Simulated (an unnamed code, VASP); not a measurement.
B2Si16N24 at 2 levels of theory: results, times and hardware

The system is a supercell of composition B2Si16N24. A run at the HSE06 level (42 atoms, 1×1×1 shifted k mesh) took 48 s in the unnamed code, on one NVIDIA H100 GPU and 2 threads of an AMD EPYC 7R13 (Zen 3).

Cell: 42 atoms, edges of 7.625, 7.625 and 8.731 Å, angles of 90°, 90° and 120°, 10.47 Å³ per atom. Single point with forces, populations, fields on a grid and analysis of states, run with the unnamed code. Settings: plane waves to 420 eV with PAW; a 1×1×1 shifted k mesh; no spin polarisation; symmetry off. HSE06 took 48 s on one NVIDIA H100 GPU and 2 threads of an AMD EPYC 7R13 (Zen 3). Result: gap 0.49 eV, largest force 0.447 eV/Å.

At one k point in this cell, the results of HSE06 may be off.

The cell is the same as above. Single point with forces and stress, computed with VASP 6.6.1. Settings: plane waves to 520 eV with PAW (B, N, Si); a 1×1×1 shifted k mesh; no spin polarisation; symmetry off; PBEsol. Result: no gap, pressure −7.3 GPa, largest force 0.228 eV/Å.

The HSE06 run was launched with:
    dft run in.yaml --threads 2 --pin off --max-ram 30400MiB --runs-dir r --events-out ev --progress --plain --backend cuda --devices 0, --max-vram 18GiB

Each time is the wall time of a single run on a host shared with other jobs, which makes it rough. Other jobs may have used the GPU too. The times of the unnamed code are those of a development build of December 2026. Gaps lie between the cell's highest filled and lowest empty level on the k mesh. The 1×1×1 mesh is coarse, and a denser one would cost more. The results hold for the settings shown, and need not be converged.
